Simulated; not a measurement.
# The cost of calculations on Be6S6

Be6S6 has 12 atoms, and is taken here as neutral and with spin multiplicity 1. A run at the CCSD(T)/def2-SVP level (162 basis functions) took 71 s, on 4 threads of an Arm Neoverse V1, building on an earlier run.

Neighbour distances: Be–S 1.94 to 2.34 Å, Be–Be 2.31 to 2.39 Å. Single points, run with an electronic-structure code. Settings: no search from other starts; started from an earlier run. Each one ran with 4 threads of an Arm Neoverse V1.
- PBE-D4 (def2-TZVP, 336 functions; also forces): 11 s; energy −2477.15934 hartree, HOMO–LUMO gap 2.46 eV, dipole 4.64 D
- r²SCAN-D4 (def2-TZVP, 336 functions): 20 s; energy −2478.14128 hartree, HOMO–LUMO gap 2.93 eV
- BHLYP-D4 (def2-TZVP, 336 functions): 19 s; energy −2478.32795 hartree, HOMO–LUMO gap 6.00 eV
- CAM-B3LYP-D4 (def2-TZVP, 336 functions): 19 s; energy −2478.31085 hartree, HOMO–LUMO gap 6.44 eV
- PBE0-D4 (def2-TZVP, 336 functions): 22 s; energy −2477.38815 hartree, HOMO–LUMO gap 4.20 eV
- CCSD(T) (def2-SVP, 162 functions; 30 frozen orbitals): 71 s; energy −2473.79149 hartree, correlation energy −1.05122 hartree

No ratio to PBE-D4/def2-TZVP is drawn for the higher levels, since the runs differ in settings.

The CCSD(T)/def2-SVP run was launched with `dft run in.yaml --threads 4 --pin off --events-out ev --progress --plain --max-ram 4787MiB`.

Times are wall-clock times, each measured once on a host shared with other jobs, which makes it rough. The program was a development build of December 2026, and later builds may differ in speed. Results belong to these settings; their convergence is not shown here.
